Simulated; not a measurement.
# Timings for C3H6ClN: PBE, CCSD(T) and more

C3H6ClN (SMILES CN=CCCl) has 11 atoms, and is taken here as neutral and with spin multiplicity 1. A run at the CCSD(T)/def2-TZVPP level (250 basis functions) finished in 2.6 min, on 4 threads of an Arm Neoverse V1. Every run below took under five minutes.

Neighbour distances: C–Cl 1.78 Å, C–N 1.26 to 1.44 Å, C–C 1.50 Å, C–H 1.09 to 1.10 Å. Single points, run with an electronic-structure code. Hardware for each run: 4 threads of an Arm Neoverse V1.

| Method | Basis | Energy (hartree) | Correlation energy (hartree) | HOMO–LUMO gap (eV) | Dipole (D) | Wall time | Notes |
| --- | --- | --- | --- | --- | --- | --- | --- |
| PBE-D4 | def2-TZVPP (250 functions) | −632.52646 | – | 4.09 | 2.02 | 2.7 s | also forces |
| r²SCAN-D4 | def2-TZVPP (250 functions) | −632.79754 | – | 4.60 | 2.10 | 5.5 s | also forces |
| B3LYP-D4 | def2-TZVPP (250 functions) | −632.96565 | – | 6.19 | 2.07 | 4.6 s | also forces |
| PBE0-D4 | def2-TZVPP (250 functions) | −632.57831 | – | 6.66 | – | 2.8 s |  |
| ωB97X-V | def2-TZVPP (250 functions) | −632.81124 | – | 11.42 | – | 7.5 s |  |
| B2PLYP | def2-TZVPP (250 functions) | −632.64831 | – | – | – | 6.0 s | 9 frozen orbitals |
| MP2 | def2-QZVPP (478 functions) | −632.07473 | −0.96129 | – | – | 25 s | 9 frozen orbitals |
| CCSD(T) | def2-TZVPP (250 functions) | −632.07650 | −0.98381 | – | – | 2.6 min | 9 frozen orbitals |

At the same numerical settings on the same kind of machine, r²SCAN-D4/def2-TZVPP took about 2.1 times as long as PBE-D4/def2-TZVPP, and B3LYP-D4/def2-TZVPP about 1.7 times. No ratio to PBE-D4/def2-TZVPP is drawn for the other higher levels, since the runs differ in settings.

The CCSD(T)/def2-TZVPP run was launched with `dft run in.yaml --threads 4 --pin off --events-out ev --progress --plain --max-ram 10444MiB`.

Each time is the wall time of a single run on a shared host, where other jobs can slow it. The times of the program are those of a development build of December 2026. Unless noted, its times include a search for a lower state from other starts. Results belong to these settings; their convergence is not shown here.
